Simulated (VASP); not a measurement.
What PBE and r²SCAN cost for CeAg2In

The system is a crystal of composition CeAg2In. A run at the r²SCAN level (4 atoms, 5×5×5 k mesh) took 4.2 min in VASP, with 1 MPI rank on an Intel Xeon Platinum 8375C (Ice Lake).

Cell: 4 atoms, space group Fm-3m, edges of 4.989 Å, angles of 60°, 21.96 Å³ per atom. Single point with fields on a grid, run with VASP 6.6.1. Settings: plane waves to 800 eV with PAW (Ag, Ce, In_d); a 5×5×5 k mesh; no spin polarisation. r²SCAN took 4.2 min with 1 MPI rank on an Intel Xeon Platinum 8375C (Ice Lake). Result: no gap, pressure 0.9 GPa.

The time of r²SCAN includes a first step with PBE, which took 59 s.

Another cell: 4 atoms, space group Fm-3m, edges of 5.026 Å, angles of 60°, 22.45 Å³ per atom. Single point with populations and field gradients, run with VASP 6.6.1. Settings: plane waves to 400 eV with PAW (Ag, Ce, In_d); an 8×8×8 k mesh; spin-polarised. PBE took 3.9 min with 1 MPI rank on an Intel Xeon Platinum 8259CL (Cascade Lake). Result: no gap, pressure 1.1 GPa, net moment 0.83 μB.

Each step of the r²SCAN run was launched with:
    mpirun -np 1 vasp_std > vasp.out

Times are wall-clock times, each measured once on a host shared with other jobs, which makes it rough. Some runs may not have reached the lowest state. The results hold for the settings shown, and need not be converged.
